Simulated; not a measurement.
# What r²SCAN and HSE06 cost for InAl47N47

The system is a supercell of composition InAl47N47. A run at the HSE06 level (95 atoms, 1×1×1 shifted k mesh) took 3.0 min, on 8 threads of an Intel Xeon 6975P-C (Granite Rapids).

Cell: 95 atoms, edges of 10.842, 10.842 and 10.035 Å, angles of 90°, 90° and 120°, 10.75 Å³ per atom. Single points with forces, run with an electronic-structure code. Settings: a 1×1×1 shifted k mesh; spin-polarised; total moment held. Each run used 8 threads of an Intel Xeon 6975P-C (Granite Rapids).
- r²SCAN (plane waves to 500 eV with PAW (an earlier set)): 20 s; gap 1.23 eV, largest force 0.166 eV/Å, net moment 1.00 μB
- HSE06 (plane waves to 420 eV with PAW (an earlier set)): 3.0 min; gap 1.48 eV, largest force 0.338 eV/Å, net moment 1.00 μB

No ratio is drawn from the two times, since the runs differ in settings.

The HSE06 run was launched with `dft run input.yaml --threads 8 --pin off --max-ram 18841MiB --backend cpu --events-out ev --progress --plain --runs-dir out`.

Each time is the wall time of a single run on a host shared with other jobs, which makes it rough. The times of the program are those of a development build of December 2026. With spin, its times can include a search for a lower state. Gaps lie between the cell's highest filled and lowest empty level on the k mesh. The results hold for the settings shown, and need not be converged.
